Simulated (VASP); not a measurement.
# Timings for Cu2I2: PBE and SCAN

The system is a sheet of composition Cu2I2. A run at the SCAN level (4 atoms, 4×4×1 k mesh) needed 6.3 min in VASP, with 1 MPI rank on an Intel Xeon 6975P-C (Granite Rapids). Every run below took under ten minutes.

Cell: 4 atoms, edges of 4.090, 4.090 and 19.367 Å, angles of 90°. Single point with forces, run with VASP 6.6.1. Settings: plane waves to 440 eV with PAW (Cu, I); a 4×4×1 k mesh; no spin polarisation. SCAN took 6.3 min with 1 MPI rank on an Intel Xeon 6975P-C (Granite Rapids). Result: gap 2.54 eV, largest force 0.066 eV/Å.

Another structure of this composition: 4 atoms, edges of 4.129, 4.129 and 19.810 Å, angles of 90°, 90° and 120°. Single point with forces, run with VASP 6.6.1. Settings: plane waves to 660 eV with PAW (Cu, I); a 12×12×1 k mesh; no spin polarisation. PBE took 3.4 min with 1 MPI rank on an Intel Xeon 6975P-C (Granite Rapids). Result: gap 2.15 eV, largest force 0.339 eV/Å.

The SCAN run was launched with `mpirun -np 1 vasp_std > vasp.out`.

Each time is the wall time of a single run on a host shared with other jobs, which makes it rough. Gaps are read on the k mesh, which can miss the band edges. Results belong to these settings; their convergence is not shown here.
